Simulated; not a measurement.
# Timings for BSi32C32: PBEsol and HSE06

The system is a supercell of composition BSi32C32. A run at the HSE06 level (65 atoms, 1×1×1 shifted k mesh) needed 3.6 min, on 7 threads of an Arm Neoverse V2.

Cell: 65 atoms, edges of 8.714 Å, angles of 90°, 10.18 Å³ per atom. Single point with forces, populations and analysis of states, run with an electronic-structure code. Settings: plane waves to 420 eV with PAW; a 1×1×1 shifted k mesh; spin-polarised; symmetry off. HSE06 took 3.6 min on 7 threads of an Arm Neoverse V2. Result: largest force 0.267 eV/Å.

At one k point in this cell, the results of HSE06 may be off.

Starting cell: 65 atoms, edges of 8.714 Å, angles of 90°, 10.18 Å³ per atom. Its atoms' positions may differ from those above. Relaxation of the atoms, computed with an electronic-structure code. Further output: populations. Settings: plane waves to 420 eV with PAW; a 1×1×1 shifted k mesh; spin-polarised; symmetry off. PBEsol took 66 s on 7 threads of an Arm Neoverse V2. Result: gap 0.45 eV, net moment 1.00 μB.

Times are wall-clock times, each measured once on a host shared with other jobs, which makes it rough. The times of the program are those of a development build of December 2026. With spin, its times can include a search for a lower state. Gaps lie between the cell's highest filled and lowest empty level on the k mesh. The 1×1×1 mesh is coarse, and a denser one would cost more. The results hold for the settings shown, and need not be converged.
